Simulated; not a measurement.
# The cost of calculations on TlSbCl6

The system is a crystal of composition TlSbCl6. A run at the HSE06 level (16 atoms, 4×4×2 k mesh) took 4.8 min, on one NVIDIA H100 GPU and 2 threads of an AMD EPYC 7R13 (Zen 3).

Cell: 16 atoms, space group C2/c, edges of 6.676, 6.676 and 11.851 Å, angles of 99.7°, 99.7° and 54.9°, 26.52 Å³ per atom. Single points with forces, stress and bands on a path, run with an electronic-structure code. Settings: no spin polarisation. Hardware for each run: one NVIDIA H100 GPU and 2 threads of an AMD EPYC 7R13 (Zen 3).
- PBE (plane waves to 420 eV with PAW; 6×6×2 mesh): 33 s; gap 2.18 eV, pressure 2.7 GPa, largest force 0.209 eV/Å
- r²SCAN (plane waves to 500 eV with PAW; 6×6×2 mesh): 36 s; gap 2.57 eV, pressure 0.9 GPa, largest force 0.029 eV/Å
- HSE06 (plane waves to 420 eV with PAW; 4×4×2 mesh): 4.8 min; gap 3.41 eV, pressure 1.0 GPa, largest force 0.255 eV/Å
- PBE0 (plane waves to 420 eV with PAW; 4×4×2 mesh): 4.6 min; gap 4.14 eV, pressure 0.9 GPa, largest force 0.269 eV/Å

No ratio to PBE is drawn for r²SCAN, HSE06 or PBE0, since the runs differ in settings. A busy host probably lengthened the runs of PBE and r²SCAN.

Starting cell: 16 atoms, space group C2/c, edges of 6.788, 6.788 and 12.091 Å, angles of 99.9°, 99.9° and 55.1°, 28.00 Å³ per atom. Relaxation of cell and atoms, run with an electronic-structure code. Further output: fields on a grid. Settings: plane waves to 500 eV with PAW; a 4×4×2 k mesh; no spin polarisation. r²SCAN+rVV10 took 61 s on one NVIDIA H100 GPU and 2 threads of an AMD EPYC 7R13 (Zen 3). Result: relaxed volume 26.52 Å³/atom, gap 2.56 eV.

A busy host probably lengthened the run of r²SCAN+rVV10.

Times are wall-clock times, each measured once on a host shared with other jobs, which makes it rough. Other jobs may have used the GPU too. The times of the program are those of a development build of December 2026. Gaps are read on the k mesh, which can miss the band edges. The results hold for the settings shown, and need not be converged.
